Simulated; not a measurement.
# What PBE0 and CCSD(T) cost for CH2B2BrLi

CH2B2BrLi has 7 atoms, and is taken here as neutral and with spin multiplicity 1. A run at the CCSD(T)/def2-SVP level (93 basis functions) took 6.6 s, on 1 thread of an Intel Xeon 6975P-C (Granite Rapids).

Neighbour distances include: B–Br 1.93 Å, B–C 1.36 to 1.46 Å, Li–C 1.98 Å, Li–B 2.18 to 2.50 Å. Single points, computed with an electronic-structure code. Each run used 1 thread of an Intel Xeon 6975P-C (Granite Rapids).

| Method | Basis | Energy (hartree) | Correlation energy (hartree) | HOMO–LUMO gap (eV) | Dipole (D) | Wall time | Notes |
| --- | --- | --- | --- | --- | --- | --- | --- |
| PBE0 | def2-TZVPD (203 functions) | −2670.29156 | – | 5.16 | 6.48 | 7.5 s | also forces |
| MP2 | def2-TZVPP (188 functions) | −2668.98132 | −0.67431 | – | – | 4.2 s | 12 frozen orbitals |
| CCSD(T) | def2-SVP (93 functions) | −2668.47033 | −0.58054 | – | – | 6.6 s | 12 frozen orbitals |

No ratio to PBE0/def2-TZVPD is drawn for MP2/def2-TZVPP or CCSD(T)/def2-SVP, since the runs differ in settings.

The CCSD(T)/def2-SVP run was launched with `dft run input.yaml --threads 1 --pin off --max-ram 2610MiB --events-out events.jsonl --progress --plain --runs-dir runs`.

Times are wall-clock times, each measured once on a shared host, where other jobs can slow it. The times of the program are those of a development build of December 2026. Unless noted, its times include a search for a lower state from other starts. The results hold for the settings shown, and need not be converged.
